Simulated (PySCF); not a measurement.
# The cost of calculations on GaHSCl2

The system is GaHSCl2 in a periodic box. A run at the G₀W₀@PBE0 level (5 atoms, 1×1×1 k mesh) took 1.7 min in PySCF, on 2 threads of an Arm Neoverse V1, building on an earlier run.

Cell: 5 atoms, edges of 13.000, 13.000 and 11.000 Å, angles of 90°. Single points, computed with PySCF 2.14.0. Settings: Gaussian basis pob-tzvp-rev2 (all-electron); a 1×1×1 k mesh; no spin polarisation; integrals read from an earlier run. Hardware for each run: 2 threads of an Arm Neoverse V1.

| Method | Gap (eV) | Correlation energy (eV/atom) | Wall time | Notes |
| --- | --- | --- | --- | --- |
| RPA@PBE | – | −4.336 | 70 s | 24 frozen bands; time includes a second solve with a finite-size correction |
| G₀W₀@PBE0 | 11.32 | – | 1.7 min | 24 frozen bands |

No ratio is drawn from the two times, because of a start from an earlier run. The 11.32 eV of G₀W₀@PBE0 is a quasiparticle gap; its starting point has 7.32 eV.

The G₀W₀@PBE0 run was launched with `OMP_NUM_THREADS=2 python -u run.py > log`.

Times are wall-clock times, each measured once on a shared host, where other jobs can slow it. Gaps lie between the cell's highest filled and lowest empty level on the k mesh. The results hold for the settings shown, and need not be converged.
